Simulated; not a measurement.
# C5H4ClNO: results and run times by method

C5H4ClNO (SMILES C=Cc1nc(Cl)co1) has 12 atoms, and is taken here as neutral and with spin multiplicity 1. A run at the CCSD(T)/def2-SVP level (136 basis functions) needed 73 s, on 2 threads of an Intel Xeon at 2.5 GHz (Skylake/Cascade Lake).

Neighbour distances include: C–Cl 1.72 Å, C–O 1.36 Å, C–N 1.31 to 1.37 Å, C–C 1.34 to 1.45 Å. Single points, computed with an electronic-structure code. Each run used 2 threads of an Intel Xeon at 2.5 GHz (Skylake/Cascade Lake).

| Method | Basis | Energy (hartree) | Correlation energy (hartree) | Wall time | Notes |
| --- | --- | --- | --- | --- | --- |
| MP2 | def2-TZVPP (315 functions) | −781.96613 | −1.39773 | 41 s | 12 frozen orbitals |
| CCSD(T) | def2-SVP (136 functions) | −781.25218 | −1.21042 | 73 s | 12 frozen orbitals |

No cost ratio is given, since the runs differ in settings.

Another geometry was used too. Neighbour distances include: C–Cl 1.69 Å, C–O 1.35 Å, C–N 1.31 to 1.36 Å, C–C 1.33 to 1.44 Å. Single point, computed with an electronic-structure code. Settings: def2-SVP (136 functions); no search from other starts. r²SCAN-D4 took 6.0 s on 2 threads of an Intel Xeon at 2.5 GHz (Skylake/Cascade Lake). Result: energy −782.48639 hartree, HOMO–LUMO gap 3.67 eV.

The CCSD(T)/def2-SVP run was launched with `dft run input.yaml --threads 2 --pin off --max-ram 5220MiB --events-out events.jsonl --progress --plain --runs-dir runs`.

Each time is the wall time of a single run on a shared host, where other jobs can slow it. The program was a development build of December 2026, and later builds may differ in speed. Unless noted, its times include a search for a lower state from other starts. Results belong to these settings; their convergence is not shown here.
